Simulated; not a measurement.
# Cs8Cl8: results and run times by method

Cs8Cl8 has 16 atoms, and is taken here as neutral and with spin multiplicity 1. A run at the RPA@PBE/def2-SVP level (336 basis functions) took 60 s, on 4 threads of an Arm Neoverse V2, building on an earlier run.

Neighbour distances: Cs–Cs 4.77 to 4.95 Å, Cs–Cl 3.19 to 3.43 Å. Single points, computed with an electronic-structure code. Settings: def2-SVP (336 functions); no search from other starts; core potential; started from an earlier run. Each one ran with 4 threads of an Arm Neoverse V2.

| Method | Energy (hartree) | Correlation energy (hartree) | HOMO–LUMO gap (eV) | Dipole (D) | Wall time | Notes |
| --- | --- | --- | --- | --- | --- | --- |
| PBE-D4 | −3841.24844 | – | 3.16 | 0.04 | 27 s | also forces |
| r²SCAN-D4 | −3842.59086 | – | 3.97 | 0.04 | 68 s | also forces |
| PBE0-D4 | −3841.52198 | – | 4.89 | – | 36 s |  |
| MP2 | −3836.17661 | −1.42442 | – | – | 31 s | 40 frozen orbitals |
| RPA@PBE | −3836.95001 | −2.28349 | – | – | 60 s | 40 frozen orbitals |

No ratio to PBE-D4 is drawn for the higher levels, because of different settings or a start from an earlier run.

The RPA@PBE run was launched with `dft run in.yaml --threads 4 --pin off --events-out ev --progress --plain --max-ram 6963MiB`.

Each time is the wall time of a single run on a shared host, where other jobs can slow it. The program was a development build of December 2026, and later builds may differ in speed. The results hold for the settings shown, and need not be converged.
